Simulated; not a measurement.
# How long does r²SCAN take for C3H5AlF4?

C3H5AlF4 has 13 atoms, and is taken here as neutral and with spin multiplicity 1. A run at the r²SCAN-D4/def2-SVP level (141 basis functions) took 6.6 s, on 2 threads of an AMD EPYC (Zen 3). Every run below took under ten seconds.

Neighbour distances include: Al–F 1.88 to 2.11 Å, Al–C 1.98 to 2.44 Å, C–F 1.33 to 1.51 Å, C–C 1.49 Å. Single points, computed with an electronic-structure code. Each run used 2 threads of an AMD EPYC (Zen 3).
- r²SCAN-D4 (def2-SVP, 141 functions; no search from other starts): 6.6 s; energy −758.38387 hartree, HOMO–LUMO gap 6.76 eV
- HF (STO-3G, 49 functions): 0.82 s; energy −746.32142 hartree

No ratio is drawn from the two times, since the runs differ in settings.

The r²SCAN-D4/def2-SVP run was launched with `dft run input.yaml --threads 2 --pin off --max-ram 5220MiB --events-out events.jsonl --progress --plain --runs-dir runs`.

Each time is the wall time of a single run on a host shared with other jobs, which makes it rough. The times of the program are those of a development build of December 2026. Unless noted, its times include a search for a lower state from other starts. Results belong to these settings; their convergence is not shown here.
